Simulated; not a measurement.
CB2 at 11 levels of theory: results, times and hardware

CB2 has 3 atoms, and is taken here with a charge of +1 and with spin multiplicity 2. A run at the CCSDT(Q)/cc-pVTZ level (90 basis functions) took 32 s, on one NVIDIA H100 GPU and 2 threads of an AMD EPYC 7R13 (Zen 3).

Neighbour distances: B–C 1.36 Å. Single points, run with an electronic-structure code. Settings: cc-pVTZ (90 functions); unrestricted.

Method    Energy (hartree)  Correlation energy (hartree)  Wall time  Hardware                                            Notes
LDA       −86.25598         –                             18 s       1 × NVIDIA H100 + 2 threads, AMD EPYC 7R13 (Zen 3)
PBE       −87.05635         –                             5.5 s      1 × NVIDIA H100 + 2 threads, AMD EPYC 7R13 (Zen 3)
r²SCAN    −87.14527         –                             6.5 s      1 × NVIDIA H100 + 2 threads, AMD EPYC 7R13 (Zen 3)  also forces
HF        −86.72765         –                             2.5 s      1 thread, AMD EPYC 7R13 (Zen 3)
B3LYP     −87.19978         –                             8.0 s      1 × NVIDIA H100 + 2 threads, AMD EPYC 7R13 (Zen 3)
PBE0      −87.07140         –                             4.6 s      1 × NVIDIA H100 + 2 threads, AMD EPYC 7R13 (Zen 3)  also forces
ωB97M-V   −87.15466         –                             21 s       1 × NVIDIA H100 + 2 threads, AMD EPYC 7R13 (Zen 3)  also forces
B2PLYP    −87.10955         –                             3.1 s      1 × NVIDIA H100 + 2 threads, AMD EPYC 7R13 (Zen 3)  3 frozen orbitals
RPA@PBE   −87.10964         −0.40659                      31 s       1 × NVIDIA H100 + 2 threads, AMD EPYC 7R13 (Zen 3)  3 frozen orbitals
CCSDT(Q)  −86.96555         −0.23790                      32 s       1 × NVIDIA H100 + 2 threads, AMD EPYC 7R13 (Zen 3)  3 frozen orbitals

No ratio to PBE is drawn for the higher levels, because of different settings or searches for a lower state. ⟨S²⟩ of the unrestricted determinant reaches 1.87, against 0.75 for a pure spin state.

Another geometry was used too. Neighbour distances: B–C 1.38 Å. Single points, computed with an electronic-structure code. Settings: unrestricted.

Method   Basis                       Energy (hartree)  Correlation energy (hartree)  Wall time  Hardware                                            Notes
PBE      def2-QZVPP (171 functions)  −87.06893         –                             39 s       1 thread, Arm Neoverse V1
CCSD(T)  def2-TZVPP (93 functions)   −86.96701         −0.23351                      13 s       1 × NVIDIA H100 + 2 threads, AMD EPYC 7R13 (Zen 3)  3 frozen orbitals
CCSD(T)  def2-QZVPP (171 functions)  −86.98366         −0.24689                      1.7 min    4 threads, Arm Neoverse V1                          3 frozen orbitals

No ratio to PBE/def2-QZVPP is drawn for CCSD(T)/def2-TZVPP or CCSD(T)/def2-QZVPP, since the runs differ in hardware or settings. ⟨S²⟩ of the unrestricted determinant reaches 1.88, against 0.75 for a pure spin state.

The CCSDT(Q)/cc-pVTZ run was launched with:
    dft run in.yaml --threads 2 --pin off --events-out ev --progress --plain --max-ram 16896MiB --backend cuda --devices 0, --max-vram 18GiB

Times are wall-clock times, each measured once on a host shared with other jobs, which makes it rough. Other jobs may have used the GPU too. The program was a development build of December 2026, and later builds may differ in speed. Unless noted, its times include a search for a lower state from other starts. The results hold for the settings shown, and need not be converged.
